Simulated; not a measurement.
Timings for Li5H4: PBE, PBE0 and more

Li5H4 has 9 atoms, and is taken here as neutral and with spin multiplicity 2. A run at the PBE0-D4/def2-TZVP level (94 basis functions) finished in 4.5 s, on 4 threads of an Arm Neoverse V1. Every run below took under ten seconds.

Neighbour distances: Li–Li 2.48 Å, Li–H 1.75 to 1.89 Å. Single points, computed with an electronic-structure code. Settings: def2-TZVP (94 functions); unrestricted. Each one ran with 4 threads of an Arm Neoverse V1.

Method     Energy (hartree)  Wall time  Notes
PBE-D4     −39.88052         1.9 s      no search from other starts; started from an earlier run
r²SCAN-D4  −39.97857         2.9 s      no search from other starts; started from an earlier run
PBE0-D4    −39.90679         4.5 s

No ratio to PBE-D4 is drawn for r²SCAN-D4 or PBE0-D4, because of different settings or a start from an earlier run.

The PBE0-D4 run was launched with:
    dft run in.yaml --threads 4 --pin off --events-out ev --progress --plain --max-ram 3916MiB

Times are wall-clock times, each measured once on a host shared with other jobs, which makes it rough. The program was a development build of December 2026, and later builds may differ in speed. Unless noted, its times include a search for a lower state from other starts. Results belong to these settings; their convergence is not shown here.
